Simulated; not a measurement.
# The cost of calculations on CH4BLiSi

CH4BLiSi has 8 atoms, and is taken here as neutral and with spin multiplicity 1. A run at the r²SCAN-D4/def2-SVP level (75 basis functions) took 2.5 s, on 1 thread of an Arm Neoverse V1.

Neighbour distances include: Si–C 1.78 Å, Li–Si 2.58 Å, B–C 1.50 Å, Li–C 2.54 Å. Single points, run with an electronic-structure code. Hardware for each run: 1 thread of an Arm Neoverse V1.
- r²SCAN-D4 (def2-SVP, 75 functions; no search from other starts): 2.5 s; energy −362.01406 hartree
- HF (STO-3G, 28 functions): 0.14 s; energy −356.94045 hartree

No cost ratio is given, since the runs differ in settings.

The r²SCAN-D4/def2-SVP run was launched with `dft run input.yaml --threads 1 --pin off --max-ram 2610MiB --events-out events.jsonl --progress --plain --runs-dir runs`.

Times are wall-clock times, each measured once on a shared host, where other jobs can slow it. The program was a development build of December 2026, and later builds may differ in speed. Unless noted, its times include a search for a lower state from other starts. Results belong to these settings; their convergence is not shown here.
